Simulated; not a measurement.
# C2H5CaF at 2 levels of theory: results, times and hardware

C2H5CaF has 9 atoms, and is taken here as neutral and with spin multiplicity 1. A run at the r²SCAN-D4/def2-SVP level (91 basis functions) finished in 1.3 s, on 2 threads of an Arm Neoverse V2. Every run below took under ten seconds.

Neighbour distances include: Ca–F 2.63 Å, C–C 1.20 Å, Ca–H 1.77 Å, F–H 0.97 Å. No bond of normal length joins C2H2 and CaH3F, which come within 1.92 Å. Single points, computed with an electronic-structure code. Each one ran with 2 threads of an Arm Neoverse V2.

| Method | Basis | Energy (hartree) | Wall time | Notes |
| --- | --- | --- | --- | --- |
| r²SCAN-D4 | def2-SVP (91 functions) | −856.14266 | 1.3 s | no search from other starts |
| HF | STO-3G (33 functions) | −845.43604 | 0.16 s |  |

No ratio is drawn from the two times, since the runs differ in settings.

The r²SCAN-D4/def2-SVP run was launched with `dft run input.yaml --threads 2 --pin off --max-ram 4350MiB --events-out events.jsonl --progress --plain --runs-dir runs`.

Times are wall-clock times, each measured once on a shared host, where other jobs can slow it. The program was a development build of December 2026, and later builds may differ in speed. Unless noted, its times include a search for a lower state from other starts. The results hold for the settings shown, and need not be converged.
